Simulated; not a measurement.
# C8H20Al2Cl2 at 3 levels of theory: results, times and hardware

C8H20Al2Cl2 has 32 atoms, and is taken here as neutral and with spin multiplicity 3, which need not be its ground state. A run at the PBE0-D4/def2-SVP level (284 basis functions) took 65 s, on 4 threads of an Arm Neoverse N1. Every run below took under five minutes.

Neighbour distances: Al–Cl 2.34 to 2.36 Å, Al–C 1.97 Å, C–C 1.54 Å, C–H 1.11 to 1.12 Å. Single points, computed with an electronic-structure code. Settings: def2-SVP (284 functions); unrestricted; no search from other starts. Each one ran with 4 threads of an Arm Neoverse N1.

| Method | Energy (hartree) | Wall time | Notes |
| --- | --- | --- | --- |
| PBE-D4 | −1720.40764 | 27 s | started from an earlier run |
| r²SCAN-D4 | −1721.18020 | 68 s | started from an earlier run |
| PBE0-D4 | −1720.57799 | 65 s |  |

No ratio to PBE-D4 is drawn for r²SCAN-D4 or PBE0-D4, because of different settings or a start from an earlier run.

The PBE0-D4 run was launched with `dft run in.yaml --threads 4 --pin off --events-out ev --progress --plain --max-ram 6963MiB`.

Each time is the wall time of a single run on a host shared with other jobs, which makes it rough. The program was a development build of December 2026, and later builds may differ in speed. Results belong to these settings; their convergence is not shown here.
